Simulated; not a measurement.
# Au4H6 at 8 levels of theory: results, times and hardware

Au4H6 has 10 atoms, and is taken here with a charge of −1 and with spin multiplicity 2. A run at the RPA@PBE/def2-TZVPD level (226 basis functions) needed 25 s, on 4 threads of an Arm Neoverse V1, building on an earlier run.

Neighbour distances: Au–Au 2.75 to 2.82 Å, Au–H 1.62 to 1.86 Å. Single points, run with an electronic-structure code. Settings: def2-TZVPD (226 functions); unrestricted; no search from other starts; core potential; started from an earlier run. Each run used 4 threads of an Arm Neoverse V1.

| Method | Energy (hartree) | Correlation energy (hartree) | Wall time | Notes |
| --- | --- | --- | --- | --- |
| PBE-D4 | −546.86659 | – | 8.5 s | also forces |
| revPBE-D4 | −547.06532 | – | 8.0 s |  |
| r²SCAN-D4 | −546.94161 | – | 17 s |  |
| PBE0-D4 | −546.66975 | – | 17 s |  |
| ωB97M-V | −546.29558 | – | 46 s |  |
| B2PLYP | −545.89112 | – | 23 s | no frozen orbitals |
| MP2 | −544.62048 | −1.93409 | 15 s | no frozen orbitals |
| RPA@PBE | −545.08892 | −2.50792 | 25 s | no frozen orbitals |

No ratio to PBE-D4 is drawn for the higher levels, since the runs differ in settings.

The RPA@PBE run was launched with `dft run in.yaml --threads 4 --pin off --events-out ev --progress --plain --max-ram 4787MiB`.

Times are wall-clock times, each measured once on a host shared with other jobs, which makes it rough. The times of the program are those of a development build of December 2026. Results belong to these settings; their convergence is not shown here.
